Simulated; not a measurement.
How long does CCSD(T) take for PtSi2?

PtSi2 has 3 atoms, and is taken here with a charge of +1 and with spin multiplicity 2. A run at the CCSD(T)/def2-TZVPP level (140 basis functions) finished in 21 s, on 4 threads of an Arm Neoverse V2, building on an earlier run.

Neighbour distances: Pt–Si 2.23 Å, Si–Si 2.51 Å. Single points, run with an electronic-structure code. Settings: unrestricted; core potential. Each one ran with 4 threads of an Arm Neoverse V2.

Method      Basis                       Energy (hartree)  Correlation energy (hartree)  Wall time  Notes
PBE-D4      def2-TZVP (114 functions)   −697.83459        –                             1.3 s      no search from other starts; started from an earlier run
r²SCAN      def2-TZVPD (129 functions)  −698.06151        –                             14 s
B3LYP-D4    def2-TZVP (114 functions)   −698.14429        –                             1.8 s      no search from other starts; started from an earlier run
r²SCANh-D4  def2-TZVP (114 functions)   −698.02741        –                             4.3 s      no search from other starts; started from an earlier run
ωB97X-V     def2-TZVP (114 functions)   −697.89931        –                             13 s       no search from other starts; started from an earlier run
B2PLYP      def2-TZVP (114 functions)   −697.64270        –                             3.7 s      10 frozen orbitals; no search from other starts; started from an earlier run
MP2         def2-TZVP (114 functions)   −696.66283        −0.65398                      1.9 s      10 frozen orbitals; no search from other starts; started from an earlier run
RPA@PBE     def2-TZVP (114 functions)   −696.87122        −0.91525                      2.2 s      10 frozen orbitals; no search from other starts; started from an earlier run
CCSD(T)     def2-TZVPP (140 functions)  −696.83263        −0.82231                      21 s       10 frozen orbitals; no search from other starts; started from an earlier run

No ratio to PBE-D4/def2-TZVP is drawn for the higher levels, because of different settings or a start from an earlier run. ⟨S²⟩ of the unrestricted determinant reaches 0.95, against 0.75 for a pure spin state. The T1 diagnostic reaches 0.049, so coupled cluster is less dependable here than usual.

The CCSD(T)/def2-TZVPP run was launched with:
    dft run in.yaml --threads 4 --pin off --events-out ev --progress --plain --max-ram 3916MiB

Each time is the wall time of a single run on a shared host, where other jobs can slow it. The program was a development build of December 2026, and later builds may differ in speed. Unless noted, its times include a search for a lower state from other starts. The results hold for the settings shown, and need not be converged.
